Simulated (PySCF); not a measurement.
# Timings for EuH2: BLYP and TPSS

EuH2 has 3 atoms, and is taken here as neutral and with spin multiplicity 1. A run at the TPSS level (41 basis functions) took 1.0 s in PySCF, on 2 threads of an Intel Xeon Platinum 8488C (Sapphire Rapids), building on an earlier run.

Neighbour distances: Eu–H 2.17 Å. Single points with forces, computed with PySCF 2.14.0. Settings: Eu lcecp-0-SVP with ECP53, H def2-SVP (41 functions); density fitting; 7 f electrons in the core, outside the multiplicity; started from an earlier run. Hardware for each run: 2 threads of an Intel Xeon Platinum 8488C (Sapphire Rapids).

| Method | Energy (hartree) | HOMO–LUMO gap (eV) | Dipole (D) | Wall time |
| --- | --- | --- | --- | --- |
| BLYP | −30.46761 | 2.09 | 6.08 | 0.80 s |
| TPSS | −30.50998 | 2.47 | 6.50 | 1.0 s |

No cost ratio is given, because of a start from an earlier run.

The TPSS run was launched with `OMP_NUM_THREADS=2 python run.py`.

Times are wall-clock times, each measured once on a host shared with other jobs, which makes it rough. The results hold for the settings shown, and need not be converged.
